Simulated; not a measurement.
The cost of calculations on C4H7NS

C4H7NS (SMILES C=CC(N)=CS) has 13 atoms, and is taken here as neutral and with spin multiplicity 1. A run at the CCSD(T)/def2-SVP level (123 basis functions) took 27 s, on 2 threads of an Arm Neoverse V1.

Neighbour distances include: C–S 1.77 Å, C–N 1.38 Å, C–C 1.35 to 1.47 Å, S–H 1.37 Å. Single points, run with an electronic-structure code. Hardware for each run: 2 threads of an Arm Neoverse V1.

Method   Basis                       Energy (hartree)  Correlation energy (hartree)  Wall time  Notes
MP2      def2-TZVPP (295 functions)  −608.61440        −1.03875                      16 s       10 frozen orbitals
CCSD(T)  def2-SVP (123 functions)    −608.13099        −0.92927                      27 s       10 frozen orbitals

No cost ratio is given, since the runs differ in settings.

Another geometry was used too. Neighbour distances include: C–S 1.75 Å, C–N 1.40 Å, C–C 1.33 to 1.45 Å, S–H 1.33 Å. Single point, computed with an electronic-structure code. Settings: def2-SVP (123 functions); no search from other starts. r²SCAN-D4 took 3.9 s on 2 threads of an Arm Neoverse V1. Result: energy −609.10462 hartree, HOMO–LUMO gap 2.97 eV.

The CCSD(T)/def2-SVP run was launched with:
    dft run input.yaml --threads 2 --pin off --max-ram 5220MiB --events-out events.jsonl --progress --plain --runs-dir runs

Each time is the wall time of a single run on a host shared with other jobs, which makes it rough. The times of the program are those of a development build of December 2026. Unless noted, its times include a search for a lower state from other starts. Results belong to these settings; their convergence is not shown here.
